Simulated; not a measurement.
# What r²SCAN and CCSD(T) cost for CH7GeNOSi

CH7GeNOSi (SMILES [NH2][GeH2][SiH2]C=O) has 12 atoms, and is taken here as neutral and with spin multiplicity 1. A run at the CCSD(T)/def2-SVP level (127 basis functions) finished in 9.3 s, on 2 threads of an Intel Xeon 6975P-C (Granite Rapids). Every run below took under ten seconds.

Neighbour distances include: Ge–Si 2.38 Å, Ge–N 1.84 Å, Si–C 1.94 Å, C–O 1.21 Å. Single points, computed with an electronic-structure code. Each run used 2 threads of an Intel Xeon 6975P-C (Granite Rapids).

| Method | Basis | Energy (hartree) | Correlation energy (hartree) | Wall time | Notes |
| --- | --- | --- | --- | --- | --- |
| MP2 | def2-TZVPP (281 functions) | −2536.61014 | −0.98571 | 6.9 s | 17 frozen orbitals |
| CCSD(T) | def2-SVP (127 functions) | −2535.93617 | −0.88533 | 9.3 s | 17 frozen orbitals |

No cost ratio is given, since the runs differ in settings.

Another geometry was used too. Neighbour distances include: Ge–Si 2.36 Å, Ge–N 1.82 Å, Si–C 1.92 Å, C–O 1.21 Å. Single point, computed with an electronic-structure code. Settings: def2-SVP (127 functions); no search from other starts. r²SCAN-D4 took 1.3 s on 2 threads of an Intel Xeon 6975P-C (Granite Rapids). Result: energy −2538.15773 hartree, HOMO–LUMO gap 3.14 eV.

The CCSD(T)/def2-SVP run was launched with `dft run input.yaml --threads 2 --pin off --max-ram 5220MiB --events-out events.jsonl --progress --plain --runs-dir runs`.

Each time is the wall time of a single run on a shared host, where other jobs can slow it. The times of the program are those of a development build of December 2026. Unless noted, its times include a search for a lower state from other starts. The results hold for the settings shown, and need not be converged.
